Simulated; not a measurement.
# C4H4ClNS at 3 levels of theory: results, times and hardware

C4H4ClNS (SMILES Sn1ccc(Cl)c1) has 11 atoms, and is taken here as neutral and with spin multiplicity 1. A run at the CCSD(T)/def2-SVP level (126 basis functions) took 40 s, on 2 threads of an Intel Xeon at 2.5 GHz (Skylake/Cascade Lake). Every run below took under a minute.

Neighbour distances include: C–Cl 1.72 Å, N–S 1.70 Å, C–N 1.38 Å, C–C 1.37 to 1.42 Å. Single points, run with an electronic-structure code. Each one ran with 2 threads of an Intel Xeon at 2.5 GHz (Skylake/Cascade Lake).

| Method | Basis | Energy (hartree) | Correlation energy (hartree) | Wall time | Notes |
| --- | --- | --- | --- | --- | --- |
| MP2 | def2-TZVPP (295 functions) | −1066.53498 | −1.19921 | 31 s | 15 frozen orbitals |
| CCSD(T) | def2-SVP (126 functions) | −1065.84209 | −1.03634 | 40 s | 15 frozen orbitals |

No cost ratio is given, since the runs differ in settings.

Another geometry was used too. Neighbour distances include: C–Cl 1.71 Å, N–S 1.70 Å, C–N 1.36 to 1.37 Å, C–C 1.36 to 1.42 Å. Single point, run with an electronic-structure code. Settings: def2-SVP (126 functions); no search from other starts. r²SCAN-D4 took 5.4 s on 2 threads of an Intel Xeon at 2.5 GHz (Skylake/Cascade Lake). Result: energy −1067.34210 hartree, HOMO–LUMO gap 4.45 eV.

The CCSD(T)/def2-SVP run was launched with `dft run input.yaml --threads 2 --pin off --max-ram 5220MiB --events-out events.jsonl --progress --plain --runs-dir runs`.

Each time is the wall time of a single run on a host shared with other jobs, which makes it rough. The times of the program are those of a development build of December 2026. Unless noted, its times include a search for a lower state from other starts. Results belong to these settings; their convergence is not shown here.
